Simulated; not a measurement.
# C4H5BrOSi: results and run times by method

C4H5BrOSi (SMILES [SiH3]c1occc1Br) has 12 atoms, and is taken here as neutral and with spin multiplicity 1. A run at the CCSD(T)/def2-SVP level (145 basis functions) needed 94 s, on 2 threads of an Intel Xeon at 2.5 GHz (Skylake/Cascade Lake). Every run below took under five minutes.

Neighbour distances include: C–Br 1.88 Å, Si–C 1.88 Å, C–O 1.36 to 1.38 Å, C–C 1.38 to 1.43 Å. Single points, computed with an electronic-structure code. Each run used 2 threads of an Intel Xeon at 2.5 GHz (Skylake/Cascade Lake).

| Method | Basis | Energy (hartree) | Correlation energy (hartree) | Wall time | Notes |
| --- | --- | --- | --- | --- | --- |
| MP2 | def2-TZVPP (315 functions) | −3091.91239 | −1.26555 | 43 s | 19 frozen orbitals |
| CCSD(T) | def2-SVP (145 functions) | −3091.08313 | −1.11444 | 94 s | 19 frozen orbitals |

No cost ratio is given, since the runs differ in settings.

Another geometry was used too. Neighbour distances include: C–Br 1.88 Å, Si–C 1.88 Å, C–O 1.34 to 1.35 Å, C–C 1.36 to 1.41 Å. Single point, computed with an electronic-structure code. Settings: def2-SVP (145 functions); no search from other starts. r²SCAN-D4 took 6.0 s on 2 threads of an Intel Xeon at 2.5 GHz (Skylake/Cascade Lake). Result: energy −3093.53784 hartree, HOMO–LUMO gap 4.79 eV.

The CCSD(T)/def2-SVP run was launched with `dft run input.yaml --threads 2 --pin off --max-ram 5220MiB --events-out events.jsonl --progress --plain --runs-dir runs`.

Each time is the wall time of a single run on a host shared with other jobs, which makes it rough. The program was a development build of December 2026, and later builds may differ in speed. Unless noted, its times include a search for a lower state from other starts. The results hold for the settings shown, and need not be converged.
